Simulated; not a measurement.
VZn31Se32: results and run times by method

The system is a supercell of composition VZn31Se32 with a charge of +2 per cell. A run at the HSE06 level (64 atoms, 1×1×1 shifted k mesh) took 2.1 min, on one NVIDIA GB200 GPU and 8 threads of an Arm Neoverse V2. Every run below took under five minutes.

Cell: 64 atoms, edges of 11.267 Å, angles of 90°, 22.35 Å³ per atom. Single point with forces, populations and analysis of states, computed with an electronic-structure code. Settings: plane waves to 420 eV with PAW; a 1×1×1 shifted k mesh; spin-polarised; symmetry off. HSE06 took 2.1 min on one NVIDIA GB200 GPU and 8 threads of an Arm Neoverse V2. Result: largest force 0.248 eV/Å.

At one k point in this cell, the results of HSE06 may be off.

Starting cell: 64 atoms, edges of 11.267 Å, angles of 90°, 22.35 Å³ per atom. Its atoms' positions may differ from those above. Relaxation of the atoms, run with an electronic-structure code. Further output: populations. Settings: plane waves to 420 eV with PAW; a 1×1×1 shifted k mesh; spin-polarised; symmetry off. PBEsol took 11 s on one NVIDIA GB200 GPU and 8 threads of an Arm Neoverse V2. Result: no gap, net moment 1.00 μB.

The HSE06 run was launched with:
    dft run in.yaml --threads 8 --pin off --max-ram 118750MiB --runs-dir r --events-out ev --progress --plain --backend cuda --devices 0, --max-vram 170GiB

Each time is the wall time of a single run on a host shared with other jobs, which makes it rough. Other jobs may have used the GPU too. The program was a development build of December 2026, and later builds may differ in speed. With spin, its times can include a search for a lower state. The 1×1×1 mesh is coarse, and a denser one would cost more. Results belong to these settings; their convergence is not shown here.
